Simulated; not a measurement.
# How long does r²SCAN take for ZnGe?

The system is a crystal of composition ZnGe. A relaxation of cell and atoms at the r²SCAN level (4 atoms, 6×6×6 k mesh) took 2.0 min, on 1 thread of an Intel Xeon Platinum 8259CL (Cascade Lake). Every run below took under five minutes.

Starting cell: 4 atoms, space group Cmcm, edges of 5.236, 5.236 and 3.465 Å, angles of 90°, 90° and 134.2°, 17.04 Å³ per atom. Relaxation of cell and atoms, run with an electronic-structure code. Settings: plane waves to 500 eV with PAW; a 6×6×6 k mesh; no spin polarisation. r²SCAN took 2.0 min on 1 thread of an Intel Xeon Platinum 8259CL (Cascade Lake). Result: relaxed volume 17.78 Å³/atom, no gap.

Starting cell: 4 atoms, space group Cmcm, edges of 5.194, 5.194 and 3.397 Å, angles of 90°, 90° and 134.8°, 16.26 Å³ per atom. Relaxation of cell and atoms, computed with an electronic-structure code. Settings: plane waves to 420 eV with PAW; a 6×6×6 k mesh; no spin polarisation. PBEsol took 1.8 min on 1 thread of an Arm Neoverse V1. Result: relaxed volume 16.97 Å³/atom, no gap.

The r²SCAN run was launched with `dft run input.yaml --threads 1 --pin off --max-ram 2560MiB --backend cpu --events-out ev --progress --plain --runs-dir out`.

Times are wall-clock times, each measured once on a host shared with other jobs, which makes it rough. The program was a development build of December 2026, and later builds may differ in speed. Results belong to these settings; their convergence is not shown here.
